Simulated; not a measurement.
# How long does HSE06 take for BSi32C32?

The system is a supercell of composition BSi32C32 with a charge of +2 per cell. A run at the HSE06 level (65 atoms, 1×1×1 shifted k mesh) finished in 4.0 min, on 7 threads of an Arm Neoverse V2. Every run below took under five minutes.

Starting cell: 65 atoms, edges of 8.714 Å, angles of 90°, 10.18 Å³ per atom. Relaxation of the atoms, run with an electronic-structure code. Further output: populations. Settings: plane waves to 420 eV with PAW; a 1×1×1 shifted k mesh; spin-polarised; symmetry off. PBEsol took 85 s on 7 threads of an Arm Neoverse V2. Result: gap 0.53 eV, net moment 1.00 μB.

Cell: 65 atoms, edges of 8.714 Å, angles of 90°, 10.18 Å³ per atom. Its atoms' positions may differ from those above. Single point with forces, populations and analysis of states, computed with an electronic-structure code. Settings: plane waves to 420 eV with PAW; a 1×1×1 shifted k mesh; spin-polarised; symmetry off. HSE06 took 4.0 min on 7 threads of an Arm Neoverse V2. Result: largest force 0.422 eV/Å.

At one k point in this cell, the results of HSE06 may be off.

The HSE06 run was launched with `dft run in.yaml --threads 7 --pin off --max-ram 13300MiB --runs-dir r --events-out ev --progress --plain`.

Each time is the wall time of a single run on a shared host, where other jobs can slow it. The times of the program are those of a development build of December 2026. With spin, its times can include a search for a lower state. Gaps lie between the cell's highest filled and lowest empty level on the k mesh. The 1×1×1 mesh is coarse, and a denser one would cost more. Results belong to these settings; their convergence is not shown here.
